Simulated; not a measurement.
# The cost of calculations on Zr3H2O7

Zr3H2O7 has 12 atoms, and is taken here as neutral and with spin multiplicity 1. A run at the MP2/def2-TZVP level (349 basis functions) needed 19 s, on 4 threads of an Arm Neoverse V1, building on an earlier run. Every run below took under a minute.

Neighbour distances include: Zr–Zr 3.05 to 3.15 Å, Zr–O 1.75 to 2.32 Å, O–O 1.48 Å, Zr–H 1.89 Å. Single points, computed with an electronic-structure code. Settings: def2-TZVP (349 functions); no search from other starts; core potential; started from an earlier run. Hardware for each run: 4 threads of an Arm Neoverse V1.
- PBE-D4 (also forces): 9.5 s; energy −669.22456 hartree, HOMO–LUMO gap 3.56 eV, dipole 4.63 D
- B97M-V: 32 s; energy −669.57198 hartree, HOMO–LUMO gap 4.00 eV
- r²SCAN-D4: 18 s; energy −669.53455 hartree, HOMO–LUMO gap 4.09 eV
- PBE0-D4: 18 s; energy −669.09617 hartree, HOMO–LUMO gap 5.87 eV
- B2PLYP (7 frozen orbitals): 27 s; energy −669.09115 hartree
- MP2 (7 frozen orbitals): 19 s; energy −668.13060 hartree, correlation energy −2.62987 hartree

No ratio to PBE-D4 is drawn for the higher levels, since the runs differ in settings.

The MP2 run was launched with `dft run in.yaml --threads 4 --pin off --events-out ev --progress --plain --max-ram 4787MiB`.

Times are wall-clock times, each measured once on a host shared with other jobs, which makes it rough. The times of the program are those of a development build of December 2026. The results hold for the settings shown, and need not be converged.
